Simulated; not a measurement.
# What HF and r²SCAN cost for C4H3NO3

C4H3NO3 (SMILES N#CC1OCOC1=O) has 11 atoms, and is taken here as neutral and with spin multiplicity 1. A run at the r²SCAN-D4/def2-SVP level (127 basis functions) needed 2.3 s, on 2 threads of an Intel Xeon at 2.7 GHz.

Neighbour distances: C–O 1.19 to 1.41 Å, C–N 1.14 Å, C–C 1.45 to 1.55 Å, C–H 1.09 to 1.10 Å. Single points, computed with an electronic-structure code. Each run used 2 threads of an Intel Xeon at 2.7 GHz.

| Method | Basis | Energy (hartree) | Wall time | Notes |
| --- | --- | --- | --- | --- |
| r²SCAN-D4 | def2-SVP (127 functions) | −434.05975 | 2.3 s | no search from other starts |
| HF | STO-3G (43 functions) | −426.60897 | 0.37 s |  |

No cost ratio is given, since the runs differ in settings.

The r²SCAN-D4/def2-SVP run was launched with `dft run input.yaml --threads 2 --pin off --max-ram 4350MiB --events-out events.jsonl --progress --plain --runs-dir runs`.

Each time is the wall time of a single run on a shared host, where other jobs can slow it. The program was a development build of December 2026, and later builds may differ in speed. Unless noted, its times include a search for a lower state from other starts. The results hold for the settings shown, and need not be converged.
